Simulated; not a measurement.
How long does CCSD(T) take for GeNH4OF?

GeNH4OF (SMILES O=NF.[GeH4]) has 8 atoms, and is taken here as neutral and with spin multiplicity 1. A run at the CCSD(T)/def2-SVP level (94 basis functions) took 18 s, on 1 thread of an Intel Xeon at 2.7 GHz. Every run below took under a minute.

Neighbour distances: N–F 1.49 Å, N–O 1.14 Å, Ge–H 1.53 Å. No bond of normal length joins GeH4 and NOF, which come within 2.23 Å. Single points, computed with an electronic-structure code. Settings: def2-SVP (94 functions). Each run used 1 thread of an Intel Xeon at 2.7 GHz.

Method       Energy (hartree)  Correlation energy (hartree)  Wall time  Notes
BLYP-D3(BJ)  −2308.68903       –                             1.9 s
PBE          −2308.11216       –                             2.0 s
r²SCAN       −2308.53780       –                             3.0 s
HF           −2305.83102       –                             1.4 s
B3LYP        −2308.69788       –                             2.6 s
HSE06        −2308.13834       –                             3.0 s
LC-ωPBE      −2308.24615       –                             1.9 s
MP2          −2306.63155       −0.80054                      3.9 s      12 frozen orbitals
RPA@PBE      −2306.98958       −1.22395                      3.0 s      12 frozen orbitals
CCSD(T)      −2306.67620       −0.84519                      18 s       12 frozen orbitals

At the same numerical settings on the same kind of machine, HSE06 took about 1.6 times as long as BLYP-D3(BJ), MP2 about 2.0 times and RPA@PBE about 1.6 times. No ratio to BLYP-D3(BJ) is drawn for CCSD(T), since the runs differ in settings. MP2 gives 95 % of the correlation energy of CCSD(T).

The CCSD(T) run was launched with:
    dft run input.yaml --threads 1 --pin off --max-ram 2610MiB --events-out events.jsonl --progress --plain --runs-dir runs

Each time is the wall time of a single run on a shared host, where other jobs can slow it. The times of the program are those of a development build of December 2026. Unless noted, its times include a search for a lower state from other starts. The results hold for the settings shown, and need not be converged.
